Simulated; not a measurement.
# Si6H10O at 3 levels of theory: results, times and hardware

Si6H10O has 17 atoms, and is taken here with a charge of +1 and with spin multiplicity 2. A run at the CCSD(T)/def2-SVP level (172 basis functions) needed 3.3 min, on 4 threads of an Arm Neoverse V1, building on an earlier run.

Neighbour distances: Si–Si 2.36 to 2.37 Å, Si–O 1.56 Å, Si–H 1.50 to 1.51 Å. Single points, run with an electronic-structure code. Settings: unrestricted; no search from other starts. Each run used 4 threads of an Arm Neoverse V1.
- PBE-D4 (def2-TZVP, 313 functions; started from an earlier run): 13 s; energy −1817.03543 hartree
- PBE0-D4 (def2-TZVP, 313 functions): 24 s; energy −1817.18974 hartree
- CCSD(T) (def2-SVP, 172 functions; 31 frozen orbitals; started from an earlier run): 3.3 min; energy −1814.24428 hartree, correlation energy −0.86409 hartree

No ratio to PBE-D4/def2-TZVP is drawn for PBE0-D4/def2-TZVP or CCSD(T)/def2-SVP, since the runs differ in settings. The T1 diagnostic reaches 0.045, so coupled cluster is less dependable here than usual.

The CCSD(T)/def2-SVP run was launched with `dft run in.yaml --threads 4 --pin off --events-out ev --progress --plain --max-ram 4787MiB`.

Each time is the wall time of a single run on a shared host, where other jobs can slow it. The times of the program are those of a development build of December 2026. The results hold for the settings shown, and need not be converged.
